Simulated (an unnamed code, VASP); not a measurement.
Si24NO47: results and run times by method

The system is a supercell of composition Si24NO47 with a charge of −1 per cell. A relaxation of the atoms at the HSE06 level (72 atoms, 1×1×1 shifted k mesh) finished in 21 s in the unnamed code, on one NVIDIA GB200 GPU and 8 threads of an Arm Neoverse V2.

Starting cell: 72 atoms, edges of 9.902, 9.902 and 10.886 Å, angles of 90°, 90° and 120°, 12.84 Å³ per atom. Relaxation of the atoms, computed with the unnamed code. Further output: populations and analysis of states. Settings: plane waves to 420 eV with PAW; a 1×1×1 shifted k mesh; no spin polarisation; symmetry off. HSE06 took 21 s on one NVIDIA GB200 GPU and 8 threads of an Arm Neoverse V2. Result: gap 5.91 eV.

The cell is the same as at the start above. Single point with forces and stress, run with VASP 6.6.1. Settings: plane waves to 520 eV with PAW (N, O, Si); a 1×1×1 shifted k mesh; no spin polarisation; symmetry off; PBEsol. Result: largest force 0.078 eV/Å.

The HSE06 run was launched with:
    dft run in.yaml --threads 8 --pin off --max-ram 118750MiB --runs-dir r --events-out ev --progress --plain --backend cuda --devices 0, --max-vram 170GiB

Times are wall-clock times, each measured once on a host shared with other jobs, which makes it rough. Other jobs may have used the GPU too. The times of the unnamed code are those of a development build of December 2026. Gaps lie between the cell's highest filled and lowest empty level on the k mesh. The 1×1×1 mesh is coarse, and a denser one would cost more. Results belong to these settings; their convergence is not shown here.
